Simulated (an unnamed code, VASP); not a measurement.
# NH11O4 at 2 levels of theory: results, times and hardware

The system is a disordered cell of composition NH11O4. A relaxation of the atoms at the r²SCAN-D3(BJ) level (16 atoms, 1×1×1 k mesh) took 97 s in the unnamed code, on 1 thread of an Arm Neoverse V1.

Starting cell: 16 atoms, edges of 5.231 Å, angles of 90°, 8.94 Å³ per atom. Relaxation of the atoms, computed with the unnamed code. Settings: plane waves to 500 eV with PAW; a 1×1×1 k mesh; no spin polarisation. r²SCAN-D3(BJ) took 97 s on 1 thread of an Arm Neoverse V1. Result: gap 5.37 eV.

Cell: 16 atoms, edges of 5.231 Å, angles of 90°, 8.94 Å³ per atom. Its atoms' positions may differ from those above. Single point with forces and stress, computed with VASP 6.6.1. Settings: plane waves to 520 eV with PAW (H, N, O); a 1×1×1 k mesh; no spin polarisation; PBE-D3(BJ). Result: pressure −0.2 GPa, largest force 0.212 eV/Å.

The r²SCAN-D3(BJ) run was launched with `dft run input.yaml --threads 1 --pin off --max-ram 3072MiB --backend cpu --events-out ev --progress --plain --runs-dir out`.

Each time is the wall time of a single run on a host shared with other jobs, which makes it rough. The times of the unnamed code are those of a development build of December 2026. Gaps lie between the cell's highest filled and lowest empty level on the k mesh. The 1×1×1 mesh is coarse, and a denser one would cost more. Results belong to these settings; their convergence is not shown here.
